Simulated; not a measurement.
# MoB63N64: results and run times by method

The system is a supercell of composition MoB63N64. A run at the HSE06 level (128 atoms, 1×1×1 shifted k mesh) finished in 33 s, on one NVIDIA GB200 GPU and 8 threads of an Arm Neoverse V2. Every run below took under a minute.

Cell: 128 atoms, edges of 10.199 Å, angles of 60°, 5.86 Å³ per atom. Single point with forces, populations and analysis of states, computed with an electronic-structure code. Settings: plane waves to 420 eV with PAW; a 1×1×1 shifted k mesh; spin-polarised; symmetry off. HSE06 took 33 s on one NVIDIA GB200 GPU and 8 threads of an Arm Neoverse V2. Result: gap 2.12 eV, largest force 0.308 eV/Å, net moment 1.00 μB.

Starting cell: 128 atoms, edges of 10.199 Å, angles of 60°, 5.86 Å³ per atom. Its atoms' positions may differ from those above. Relaxation of the atoms, computed with an electronic-structure code. Further output: populations. Settings: plane waves to 420 eV with PAW; a 1×1×1 shifted k mesh; spin-polarised; symmetry off. PBEsol took 20 s on one NVIDIA GB200 GPU and 8 threads of an Arm Neoverse V2. Result: gap 0.33 eV, net moment 1.00 μB.

The HSE06 run was launched with `dft run in.yaml --threads 8 --pin off --max-ram 118750MiB --runs-dir r --events-out ev --progress --plain --backend cuda --devices 0, --max-vram 170GiB`.

Each time is the wall time of a single run on a shared host, where other jobs can slow it. Other jobs may have used the GPU too. The program was a development build of December 2026, and later builds may differ in speed. With spin, its times can include a search for a lower state. Gaps lie between the cell's highest filled and lowest empty level on the k mesh. The 1×1×1 mesh is coarse, and a denser one would cost more. The results hold for the settings shown, and need not be converged.
